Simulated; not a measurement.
# Timings for C6H9S2: r²SCAN, CCSD(T) and more

C6H9S2 (SMILES CCCc1cs[cH+]s1) has 17 atoms, and is taken here with a charge of +1 and with spin multiplicity 1. A run at the CCSD(T)/def2-SVP level (165 basis functions) took 59 s, on 4 threads of an Arm Neoverse V1.

Neighbour distances: C–S 1.68 to 1.75 Å, C–C 1.38 to 1.54 Å, C–H 1.10 to 1.11 Å. Single points, computed with an electronic-structure code. Hardware for each run: 4 threads of an Arm Neoverse V1.

| Method | Basis | Energy (hartree) | Correlation energy (hartree) | Wall time | Notes |
| --- | --- | --- | --- | --- | --- |
| MP2 | def2-TZVPP (396 functions) | −1028.69947 | −1.34056 | 17 s | 16 frozen orbitals |
| CCSD(T) | def2-SVP (165 functions) | −1028.02558 | −1.20754 | 59 s | 16 frozen orbitals |

No cost ratio is given, since the runs differ in settings.

Another geometry was used too. Neighbour distances: C–S 1.68 to 1.74 Å, C–C 1.35 to 1.54 Å, C–H 1.08 to 1.09 Å. Single point, computed with an electronic-structure code. Settings: def2-SVP (165 functions); no search from other starts. r²SCAN-D4 took 2.8 s on 4 threads of an Arm Neoverse V1. Result: energy −1029.56252 hartree.

The CCSD(T)/def2-SVP run was launched with `dft run input.yaml --threads 4 --pin off --max-ram 7830MiB --events-out events.jsonl --progress --plain --runs-dir runs`.

Times are wall-clock times, each measured once on a host shared with other jobs, which makes it rough. The times of the program are those of a development build of December 2026. Unless noted, its times include a search for a lower state from other starts. The results hold for the settings shown, and need not be converged.
